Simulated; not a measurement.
Timings for CBCl2N: PBE, CCSD(T) and more

CBCl2N (SMILES N#CB(Cl)Cl) has 5 atoms, and is taken here as neutral and with spin multiplicity 1. A run at the CCSD(T)/def2-QZVPP level (311 basis functions) needed 4.2 s, on one NVIDIA H100 GPU and 2 threads of an AMD EPYC 7R13 (Zen 3). Every run below took under ten seconds.

Neighbour distances: B–Cl 1.73 Å, C–N 1.15 Å, B–C 1.53 Å. Single points, run with an electronic-structure code.

Method      Basis                       Energy (hartree)  Correlation energy (hartree)  HOMO–LUMO gap (eV)  Dipole (D)  Wall time  Hardware                                            Notes
LDA         def2-TZVPP (177 functions)  −1034.21481       –                             4.31                –           0.96 s     2 threads, AMD EPYC 7R13 (Zen 3)
BLYP-D4     def2-TZVPP (177 functions)  −1038.22901       –                             4.42                –           1.7 s      2 threads, AMD EPYC 7R13 (Zen 3)
B97M-V      def2-TZVPP (177 functions)  −1038.01772       –                             5.13                –           5.0 s      2 threads, AMD EPYC 7R13 (Zen 3)
r²SCAN-D4   def2-TZVPP (177 functions)  −1038.12179       –                             4.93                2.51        3.2 s      2 threads, AMD EPYC 7R13 (Zen 3)                    also forces
HSE06-D4    def2-TZVPP (177 functions)  −1037.78338       –                             5.92                –           2.7 s      2 threads, AMD EPYC 7R13 (Zen 3)
PBE0-D4     def2-TZVPP (177 functions)  −1037.80510       –                             6.71                –           2.1 s      2 threads, AMD EPYC 7R13 (Zen 3)
r²SCANh-D4  def2-TZVPP (177 functions)  −1038.11127       –                             5.77                –           4.0 s      2 threads, AMD EPYC 7R13 (Zen 3)
PBE-QIDH    def2-TZVPP (177 functions)  −1037.61533       –                             –                   –           3.7 s      2 threads, AMD EPYC 7R13 (Zen 3)                    13 frozen orbitals
RPA@PBE     def2-TZVPP (177 functions)  −1037.36341       −1.26683                      –                   –           3.2 s      2 threads, AMD EPYC 7R13 (Zen 3)                    13 frozen orbitals
CCSD(T)     def2-TZVPP (177 functions)  −1037.02159       −0.87181                      –                   –           1.7 s      1 × NVIDIA H100 + 2 threads, AMD EPYC 7R13 (Zen 3)  13 frozen orbitals
CCSD(T)     def2-QZVPP (311 functions)  −1037.11518       −0.93591                      –                   –           4.2 s      1 × NVIDIA H100 + 2 threads, AMD EPYC 7R13 (Zen 3)  13 frozen orbitals

With matching settings and hardware, PBE0-D4/def2-TZVPP took about 0.42 times as long as B97M-V/def2-TZVPP, PBE-QIDH/def2-TZVPP about 0.73 times and RPA@PBE/def2-TZVPP about 0.63 times. A ratio under one can come from fewer iterations or a quieter host. No ratio to B97M-V/def2-TZVPP is drawn for HSE06-D4/def2-TZVPP, CCSD(T)/def2-TZVPP or CCSD(T)/def2-QZVPP, because of different hardware or settings or possibly different loads on the hosts.

Another geometry was used too. Neighbour distances: B–Cl 1.74 Å, C–N 1.17 Å, B–C 1.54 Å. Single points, run with an electronic-structure code. Settings: def2-TZVP (167 functions); no search from other starts; started from an earlier run. Each one ran with 4 threads of an Arm Neoverse V1.

Method  Energy (hartree)  Correlation energy (hartree)  HOMO–LUMO gap (eV)  Wall time  Notes
PBE-D4  −1037.73230       –                             4.34                1.2 s
HF      −1036.14778       –                             13.66               1.0 s
MP2     −1036.94358       −0.79579                      –                   1.4 s      13 frozen orbitals

No ratio to PBE-D4 is drawn for MP2, because of a start from an earlier run.

The CCSD(T)/def2-QZVPP run was launched with:
    dft run in.yaml --threads 2 --pin off --events-out ev --progress --plain --max-ram 22528MiB --backend cuda --devices 0, --max-vram 18GiB

Each time is the wall time of a single run on a host shared with other jobs, which makes it rough. Other jobs may have used the GPU too. The program was a development build of December 2026, and later builds may differ in speed. Unless noted, its times include a search for a lower state from other starts. Results belong to these settings; their convergence is not shown here.
